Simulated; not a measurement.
GdBr3: results and run times by method

The system is a crystal of composition GdBr3. A run at the HSE06 level (4 atoms, 4×4×4 k mesh) took 77 s, on 2 threads of an Arm Neoverse V2, building on an earlier run. Every run below took under five minutes.

Cell: 4 atoms, space group Fm-3m, edges of 5.257 Å, angles of 60°, 25.69 Å³ per atom. Single points with forces, stress and populations, computed with an electronic-structure code. Settings: plane waves to 420 eV with PAW. Each run used 2 threads of an Arm Neoverse V2.

Method  k mesh  Gap (eV)  Pressure (GPa)  Net moment (μB)  Wall time  Notes
PBE+U   6×6×6   none      0.7             –                9.0 s      U = 6 eV on Gd; no spin polarisation
HSE06   4×4×4   2.28      −1.1            7.00             77 s       spin-polarised; started from an earlier run; also fields on a grid

No cost ratio is given, since the runs differ in settings.

The HSE06 run was launched with:
    dft run input.yaml --threads 2 --pin off --max-ram 2662MiB --backend cpu --events-out ev --progress --plain --runs-dir out

Times are wall-clock times, each measured once on a shared host, where other jobs can slow it. The program was a development build of December 2026, and later builds may differ in speed. With spin, its times can include a search for a lower state. Gaps are read on the k mesh, which can miss the band edges. The results hold for the settings shown, and need not be converged.
